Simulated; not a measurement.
# AgBiO2: results and run times by method

The system is a crystal of composition AgBiO2. A run at the HSE06 level (4 atoms, 6×6×6 k mesh) took 4.9 min, on 2 threads of an Arm Neoverse V1. Every run below took under ten minutes.

Cell: 4 atoms, space group R-3m, edges of 6.705 Å, angles of 31.6°, 18.37 Å³ per atom. Single points with forces, stress and bands on a path, computed with an electronic-structure code. Settings: no spin polarisation. Hardware for each run: 2 threads of an Arm Neoverse V1.

| Method | Basis | k mesh | Gap (eV) | Pressure (GPa) | Largest force (eV/Å) | Wall time |
| --- | --- | --- | --- | --- | --- | --- |
| PBE | PAW, 420 eV | 8×8×8 | 0.92 | 2.9 | 0.090 | 5.5 s |
| r²SCAN | PAW, 500 eV | 8×8×8 | 1.15 | 0.0 | 0.003 | 10 s |
| HSE06 | PAW, 420 eV | 6×6×6 | 1.89 | 0.1 | 0.094 | 4.9 min |
| PBE0 | PAW, 420 eV | 6×6×6 | 2.58 | 0.0 | 0.097 | 4.9 min |

No ratio to PBE is drawn for r²SCAN, HSE06 or PBE0, since the runs differ in settings.

The starting cell is the same as above. Relaxation of cell and atoms, run with an electronic-structure code. Further output: fields on a grid. Settings: plane waves to 420 eV with PAW; a 6×6×6 k mesh; no spin polarisation. HSE06 took 7.1 min on 2 threads of an Arm Neoverse V1. Result: relaxed volume 18.40 Å³/atom, gap 1.88 eV.

Starting cell: 4 atoms, space group R-3m, edges of 6.751 Å, angles of 31.8°, 18.95 Å³ per atom. Relaxations of cell and atoms, run with an electronic-structure code. Settings: an 8×8×8 k mesh; no spin polarisation. Each one ran with 2 threads of an Arm Neoverse V1.

| Method | Basis | Relaxed volume (Å³/atom) | Gap (eV) | Wall time | Notes |
| --- | --- | --- | --- | --- | --- |
| LDA | PAW, 420 eV | 17.60 | 0.72 | 33 s | also fields on a grid |
| r²SCAN | PAW, 500 eV | 18.37 | 1.15 | 43 s |  |

No ratio is drawn from the two times, since the runs differ in settings.

The HSE06 (single point) run was launched with `dft run input.yaml --threads 2 --pin off --max-ram 2211MiB --backend cpu --events-out ev --progress --plain --runs-dir out`.

Times are wall-clock times, each measured once on a shared host, where other jobs can slow it. The program was a development build of December 2026, and later builds may differ in speed. Gaps are read on the k mesh, which can miss the band edges. The results hold for the settings shown, and need not be converged.
